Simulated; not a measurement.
# Ga31CN32: results and run times by method

The system is a supercell of composition Ga31CN32. A run at the HSE06 level (64 atoms, 1×1×1 shifted k mesh) needed 51 s, on one NVIDIA GB300 GPU and 8 threads of an Arm Neoverse V2. Every run below took under a minute.

Cell: 64 atoms, edges of 8.996 Å, angles of 90°, 11.38 Å³ per atom. Single point with forces, populations and analysis of states, run with an electronic-structure code. Settings: plane waves to 420 eV with PAW; a 1×1×1 shifted k mesh; spin-polarised; symmetry off. HSE06 took 51 s on one NVIDIA GB300 GPU and 8 threads of an Arm Neoverse V2. Result: gap 0.38 eV, largest force 0.060 eV/Å, net moment 1.00 μB.

At one k point in this cell, the results of HSE06 may be off.

Starting cell: 64 atoms, edges of 8.996 Å, angles of 90°, 11.38 Å³ per atom. Its atoms' positions may differ from those above. Relaxation of the atoms, run with an electronic-structure code. Further output: populations. Settings: plane waves to 420 eV with PAW; a 1×1×1 shifted k mesh; spin-polarised; symmetry off. PBEsol took 10 s on one NVIDIA GB300 GPU and 8 threads of an Arm Neoverse V2. Result: gap 0.06 eV, net moment 0.89 μB.

The HSE06 run was launched with `dft run in.yaml --threads 8 --pin off --max-ram 118750MiB --runs-dir r --events-out ev --progress --plain --backend cuda --devices 0,`.

Times are wall-clock times, each measured once on a host shared with other jobs, which makes it rough. Other jobs may have used the GPU too. The program was a development build of December 2026, and later builds may differ in speed. With spin, its times can include a search for a lower state. Gaps lie between the cell's highest filled and lowest empty level on the k mesh. The 1×1×1 mesh is coarse, and a denser one would cost more. The results hold for the settings shown, and need not be converged.
